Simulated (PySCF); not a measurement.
# Timings for C5H12SeSi: ωB97X-D and PBE0

C5H12SeSi (SMILES [SeH][SiH2]C1CCCC1) has 19 atoms, and is taken here as neutral and with spin multiplicity 1. An NMR calculation at the PBE0/pcSseg-1 level (210 basis functions) took 69 s in PySCF, on 1 thread of an Arm Neoverse V1. Every run below took under five minutes.

Neighbour distances include: Si–Se 2.29 Å, Si–C 1.88 Å, C–C 1.53 to 1.55 Å, Se–H 1.47 Å. NMR calculations, computed with PySCF 2.14.0 (with in-house routines). Settings: pcSseg-1 (210 functions); density fitting. Hardware for each run: 1 thread of an Arm Neoverse V1.

| Method | Mean C shielding (ppm) | Mean H shielding (ppm) | HOMO–LUMO gap (eV) | Wall time | Notes |
| --- | --- | --- | --- | --- | --- |
| PBE0 | 155.7 | 29.36 | 7.10 | 69 s | also field gradients |
| ωB97X-D | 156.3 | 29.52 | 10.68 | 73 s |  |

No cost ratio is given, since the runs differ in settings.

Times are wall-clock times, each measured once on a shared host, where other jobs can slow it. Results belong to these settings; their convergence is not shown here.
